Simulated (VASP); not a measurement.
# How long does r²SCAN take for MoHg3?

The system is a crystal of composition MoHg3. A relaxation of cell and atoms at the r²SCAN level (4 atoms, 9×9×9 k mesh) took 21 min in VASP, with 1 MPI rank on an Intel Xeon.

Starting cell: 4 atoms, space group Pm-3m, edges of 4.610 Å, angles of 90°, 24.49 Å³ per atom. Relaxations of cell and atoms, run with VASP 6.6.1. Settings: no spin polarisation.

| Method | Basis | k mesh | Relaxed volume (Å³/atom) | Gap (eV) | Wall time | Hardware |
| --- | --- | --- | --- | --- | --- | --- |
| PBEsol | PAW (Hg, Mo_sv), 500 eV | 5×5×5 | 18.88 | none | 66 s | 1 MPI rank, Intel Xeon Platinum 8559C (Emerald Rapids) |
| r²SCAN | PAW (Hg, Mo_sv), 550 eV | 9×9×9 | 19.48 | none | 21 min | 1 MPI rank, Intel Xeon |

No ratio is drawn from the two times, since the runs differ in hardware and settings. The time of r²SCAN includes a first relaxation with PBE, which took 3.8 min.

Each step of the r²SCAN run was launched with `mpirun -np 1 vasp_std > vasp.out`.

Each time is the wall time of a single run on a host shared with other jobs, which makes it rough. Results belong to these settings; their convergence is not shown here.
